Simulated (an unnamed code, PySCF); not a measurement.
# The cost of calculations on C3H14BNSi

C3H14BNSi (SMILES [BH3-][N+](C)(C)C[SiH3]) has 20 atoms, and is taken here as neutral and with spin multiplicity 1.

Neighbour distances include: Si–C 1.92 Å, C–N 1.46 Å, B–N 1.64 Å, Si–H 1.45 to 1.47 Å. Single points, run with the unnamed code. Each run used 4 threads of an Arm Neoverse V1.
- r²SCAN-D4 (def2-SVP, 158 functions; no search from other starts): 2.4 s; energy −491.41805 hartree
- HF (STO-3G, 48 functions): 0.22 s; energy −484.10180 hartree

No cost ratio is given, since the runs differ in settings.

Another geometry was used too. Neighbour distances include: Si–C 1.92 Å, C–N 1.46 Å, B–N 1.63 Å, Si–H 1.45 to 1.47 Å. NMR calculation with field gradients and fields on a grid, run with PySCF 2.14.0 (with in-house routines). Settings: pcSseg-1 (179 functions); density fitting; PBE0. Result: mean C shielding 132.4 ppm, mean H shielding 28.95 ppm, HOMO–LUMO gap 8.42 eV.

The r²SCAN-D4/def2-SVP run was launched with `dft run input.yaml --threads 4 --pin off --max-ram 7830MiB --events-out events.jsonl --progress --plain --runs-dir runs`.

Each time is the wall time of a single run on a shared host, where other jobs can slow it. The times of the unnamed code are those of a development build of December 2026. Unless noted, its times include a search for a lower state from other starts. Results belong to these settings; their convergence is not shown here.
